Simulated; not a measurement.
# BSiH3OCl at 6 levels of theory: results, times and hardware

BSiH3OCl has 7 atoms, and is taken here with a charge of −1 and with spin multiplicity 1. A run at the CCSD(T)/def2-TZVPPD level (227 basis functions) needed 73 s, on 2 threads of an Intel Xeon Platinum 8223CL. Every run below took under five minutes.

Neighbour distances include: Si–Cl 2.17 Å, B–Si 2.07 Å, B–O 1.28 Å, Si–H 1.50 Å. Single points, computed with an electronic-structure code. Settings: def2-TZVPPD (227 functions). Each one ran with 2 threads of an Intel Xeon Platinum 8223CL.

| Method | Energy (hartree) | Correlation energy (hartree) | HOMO–LUMO gap (eV) | Wall time | Notes |
| --- | --- | --- | --- | --- | --- |
| PBE-D4 | −851.31647 | – | – | 2.3 s |  |
| r²SCAN-D4 | −851.65822 | – | – | 4.0 s |  |
| B3LYP-D4 | −851.82458 | – | – | 3.5 s |  |
| PBE0-D4 | −851.37980 | – | 4.56 | 3.6 s |  |
| ωB97M-V | −851.68659 | – | – | 10 s |  |
| CCSD(T) | −850.63547 | −0.74226 | – | 73 s | 12 frozen orbitals |

With matching settings and hardware, r²SCAN-D4 took about 1.7 times as long as PBE-D4, ωB97M-V about 4.4 times and CCSD(T) about 32 times.

The CCSD(T) run was launched with `dft run in.yaml --threads 2 --pin off --events-out ev --progress --plain --max-ram 4352MiB`.

Times are wall-clock times, each measured once on a shared host, where other jobs can slow it. The program was a development build of December 2026, and later builds may differ in speed. Unless noted, its times include a search for a lower state from other starts. Results belong to these settings; their convergence is not shown here.
